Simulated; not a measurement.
# Timings for C7H9Cl3Ti: PBE, B3LYP and more

C7H9Cl3Ti has 20 atoms, and is taken here with a charge of −1 and with spin multiplicity 2. A run at the B3LYP-D4/def2-TZVP level (427 basis functions) needed 60 s, on 6 threads of an Intel Xeon 6975P-C (Granite Rapids), building on an earlier run. Every run below took under five minutes.

Neighbour distances: Ti–Cl 2.22 Å, Ti–C 2.35 Å, C–C 1.42 to 1.49 Å, C–H 1.09 to 1.10 Å. Single points, run with an electronic-structure code. Settings: def2-TZVP (427 functions); unrestricted; no search from other starts. Hardware for each run: 6 threads of an Intel Xeon 6975P-C (Granite Rapids).

| Method | Energy (hartree) | Wall time | Notes |
| --- | --- | --- | --- |
| PBE-D4 | −2501.55354 | 22 s | started from an earlier run |
| B3LYP-D4 | −2502.77778 | 60 s | started from an earlier run |
| PBE0-D4 | −2501.71740 | 69 s |  |

No ratio to PBE-D4 is drawn for B3LYP-D4 or PBE0-D4, because of different settings or a start from an earlier run. The highest filled level lies above zero in at least one run, where the extra charge is then held only by the finite basis.

The B3LYP-D4 run was launched with `dft run in.yaml --threads 6 --pin off --events-out ev --progress --plain --max-ram 7833MiB`.

Each time is the wall time of a single run on a shared host, where other jobs can slow it. The program was a development build of December 2026, and later builds may differ in speed. Results belong to these settings; their convergence is not shown here.
